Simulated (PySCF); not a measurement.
# What BP86 and PBE0 cost for C6H8O2

C6H8O2 (SMILES OCC1=CCC=CO1) has 16 atoms, and is taken here as neutral and with spin multiplicity 1. An NMR calculation at the PBE0/pcSseg-1 level (176 basis functions) took 35 s in PySCF, on 1 thread of an Intel Xeon Platinum 8259CL (Cascade Lake). Every run below took under a minute.

Neighbour distances: C–O 1.37 to 1.41 Å, C–C 1.32 to 1.51 Å, O–H 0.96 Å, C–H 1.08 to 1.10 Å. NMR calculations, computed with PySCF 2.14.0 (with in-house routines). Settings: density fitting. Hardware for each run: 1 thread of an Intel Xeon Platinum 8259CL (Cascade Lake).
- BP86 (pcSseg-0, 88 functions; continuum solvent, chloroform): 19 s; mean C shielding 87.5 ppm, mean H shielding 29.10 ppm, HOMO–LUMO gap 4.21 eV
- PBE0 (pcSseg-1, 176 functions; also field gradients): 35 s; mean C shielding 85.0 ppm, mean H shielding 27.76 ppm, HOMO–LUMO gap 6.31 eV
- ωB97X-D (MINI, 48 functions; also fields on a grid): 17 s; mean C shielding 140.9 ppm, mean H shielding 26.89 ppm, HOMO–LUMO gap 10.01 eV

No ratio to BP86/pcSseg-0 is drawn for PBE0/pcSseg-1 or ωB97X-D/MINI, since the runs differ in settings.

Times are wall-clock times, each measured once on a shared host, where other jobs can slow it. The results hold for the settings shown, and need not be converged.
